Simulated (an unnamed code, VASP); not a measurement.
# What HSE06 cost for Mg32S31

The system is a supercell of composition Mg32S31 with a charge of +2 per cell. A run at the HSE06 level (63 atoms, 1×1×1 shifted k mesh) finished in 14 s in the unnamed code, on one NVIDIA GB200 GPU and 8 threads of an Arm Neoverse V2.

Cell: 63 atoms, edges of 11.303 Å, angles of 90°, 22.92 Å³ per atom. Single point with forces, populations and analysis of states, computed with the unnamed code. Settings: plane waves to 420 eV with PAW; a 1×1×1 shifted k mesh; no spin polarisation; symmetry off. HSE06 took 14 s on one NVIDIA GB200 GPU and 8 threads of an Arm Neoverse V2. Result: gap 4.48 eV, largest force 0.059 eV/Å.

The cell is the same as above. Single point with forces and stress, computed with VASP 6.6.1. Settings: plane waves to 520 eV with PAW (Mg, S); a 1×1×1 shifted k mesh; no spin polarisation; symmetry off; PBEsol. Result: largest force 0.020 eV/Å.

The HSE06 run was launched with `dft run in.yaml --threads 8 --pin off --max-ram 118750MiB --runs-dir r --events-out ev --progress --plain --backend cuda --devices 0, --max-vram 170GiB`.

Times are wall-clock times, each measured once on a shared host, where other jobs can slow it. Other jobs may have used the GPU too. The unnamed code was a development build of December 2026, and later builds may differ in speed. Gaps lie between the cell's highest filled and lowest empty level on the k mesh. The results hold for the settings shown, and need not be converged.
